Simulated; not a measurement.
The cost of calculations on CH4AlOSi

CH4AlOSi has 8 atoms, and is taken here with a charge of +1 and with spin multiplicity 1. A run at the CCSD(T)/def2-TZVPP level (202 basis functions) took 20 s, on 2 threads of an Intel Xeon 6975P-C (Granite Rapids). Every run below took under a minute.

Neighbour distances include: Al–Si 2.49 Å, Si–O 1.59 Å, Al–O 1.81 Å, Si–C 1.81 Å. Single points, run with an electronic-structure code. Settings: def2-TZVPP (202 functions). Each one ran with 2 threads of an Intel Xeon 6975P-C (Granite Rapids).

Method     Energy (hartree)  Correlation energy (hartree)  HOMO–LUMO gap (eV)  Wall time  Notes
PBE-D4     −647.09383        –                             –                   1.4 s
r²SCAN-D4  −647.39880        –                             –                   2.6 s
B3LYP-D4   −647.56397        –                             –                   1.8 s
PBE0-D4    −647.14814        –                             5.97                2.4 s
ωB97M-V    −647.43725        –                             –                   5.5 s
CCSD(T)    −646.41276        −0.62031                      –                   20 s       12 frozen orbitals

On like hardware and at like settings, r²SCAN-D4 took about 1.8 times as long as PBE-D4, ωB97M-V about 3.9 times and CCSD(T) about 14 times.

The CCSD(T) run was launched with:
    dft run in.yaml --threads 2 --pin off --events-out ev --progress --plain --max-ram 4352MiB

Each time is the wall time of a single run on a shared host, where other jobs can slow it. The program was a development build of December 2026, and later builds may differ in speed. Unless noted, its times include a search for a lower state from other starts. Results belong to these settings; their convergence is not shown here.
